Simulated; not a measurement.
# Timings for CHBrSn: r²SCAN, CCSD(T) and more

CHBrSn (SMILES Br[CH]=[Sn]) has 4 atoms, and is taken here as neutral and with spin multiplicity 3, which need not be its ground state. A run at the CCSD(T)/def2-TZVPP level (143 basis functions) finished in 5.0 min, on 1 thread of an Arm Neoverse V2. Every run below took under ten minutes.

Neighbour distances: Sn–C 2.19 Å, C–Br 1.88 Å, C–H 1.09 Å. Single points, run with an electronic-structure code. Settings: unrestricted. Hardware for each run: 1 thread of an Arm Neoverse V2.

| Method | Basis | Energy (hartree) | Wall time | Notes |
| --- | --- | --- | --- | --- |
| r²SCAN-D4 | def2-SVP (77 functions) | −2826.78304 | 3.6 s | no search from other starts; core potential |
| HF | STO-3G (51 functions) | −8545.85083 | 4.5 s |  |

No ratio is drawn from the two times, since the runs differ in settings.

Another geometry was used too. Neighbour distances: Sn–C 2.17 Å, C–Br 1.87 Å, C–H 1.10 Å. Single point, computed with an electronic-structure code. Settings: def2-TZVPP (143 functions); unrestricted; core potential. CCSD(T) (14 frozen orbitals) took 5.0 min on 1 thread of an Arm Neoverse V2. Result: energy −2824.90985 hartree, correlation energy −0.73689 hartree.

Another geometry was used too. Neighbour distances: Sn–C 2.02 Å, C–Br 1.91 Å, C–H 1.10 Å. Single point, computed with an electronic-structure code. Settings: def2-TZVPD (159 functions); unrestricted; core potential. PBE0 took 13 s on 1 thread of an Arm Neoverse V2. Result: energy −2826.74881 hartree.

The CCSD(T)/def2-TZVPP run was launched with `dft run input.yaml --threads 1 --pin off --max-ram 2610MiB --events-out events.jsonl --progress --plain --runs-dir runs`.

Times are wall-clock times, each measured once on a host shared with other jobs, which makes it rough. The times of the program are those of a development build of December 2026. Unless noted, its times include a search for a lower state from other starts. Results belong to these settings; their convergence is not shown here.
